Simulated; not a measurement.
# The cost of calculations on C3H9Cl2Nb

C3H9Cl2Nb has 15 atoms, and is taken here as neutral and with spin multiplicity 3, which need not be its ground state. A run at the PBE0-D4/def2-TZVP level (261 basis functions) needed 52 s, on 2 threads of an AMD EPYC 7R13 (Zen 3). Every run below took under a minute.

Neighbour distances: Nb–Cl 2.33 to 2.34 Å, Nb–C 2.14 Å, C–H 1.10 to 1.11 Å. Single points, run with an electronic-structure code. Settings: def2-TZVP (261 functions); unrestricted; no search from other starts; core potential. Hardware for each run: 2 threads of an AMD EPYC 7R13 (Zen 3).
- PBE-D4 (started from an earlier run): 26 s; energy −1096.67481 hartree
- r²SCAN-D4 (started from an earlier run): 54 s; energy −1097.09130 hartree
- PBE0-D4: 52 s; energy −1096.72450 hartree

No ratio to PBE-D4 is drawn for r²SCAN-D4 or PBE0-D4, because of different settings or a start from an earlier run.

The PBE0-D4 run was launched with `dft run in.yaml --threads 2 --pin off --events-out ev --progress --plain --max-ram 32768MiB --backend cpu`.

Each time is the wall time of a single run on a shared host, where other jobs can slow it. The program was a development build of December 2026, and later builds may differ in speed. The results hold for the settings shown, and need not be converged.
